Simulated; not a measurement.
# CH3AlGaO: results and run times by method

CH3AlGaO has 7 atoms, and is taken here with a charge of +1 and with spin multiplicity 1. A run at the r²SCAN-D4/def2-SVP level (93 basis functions) needed 1.7 s, on 2 threads of an Intel Xeon Platinum 8259CL (Cascade Lake).

Neighbour distances: Al–C 2.13 Å, C–O 1.12 Å, Al–H 1.57 to 1.61 Å. No bond of normal length joins CH3AlO and Ga, which come within 2.57 Å. Single points, computed with an electronic-structure code. Hardware for each run: 2 threads of an Intel Xeon Platinum 8259CL (Cascade Lake).

| Method | Basis | Energy (hartree) | HOMO–LUMO gap (eV) | Wall time | Notes |
| --- | --- | --- | --- | --- | --- |
| r²SCAN-D4 | def2-SVP (93 functions) | −2281.61754 | 4.10 | 1.7 s | no search from other starts |
| HF | STO-3G (40 functions) | −2252.61130 | – | 1.1 s |  |

No ratio is drawn from the two times, since the runs differ in settings.

The r²SCAN-D4/def2-SVP run was launched with `dft run input.yaml --threads 2 --pin off --max-ram 4350MiB --events-out events.jsonl --progress --plain --runs-dir runs`.

Times are wall-clock times, each measured once on a shared host, where other jobs can slow it. The program was a development build of December 2026, and later builds may differ in speed. Unless noted, its times include a search for a lower state from other starts. The results hold for the settings shown, and need not be converged.
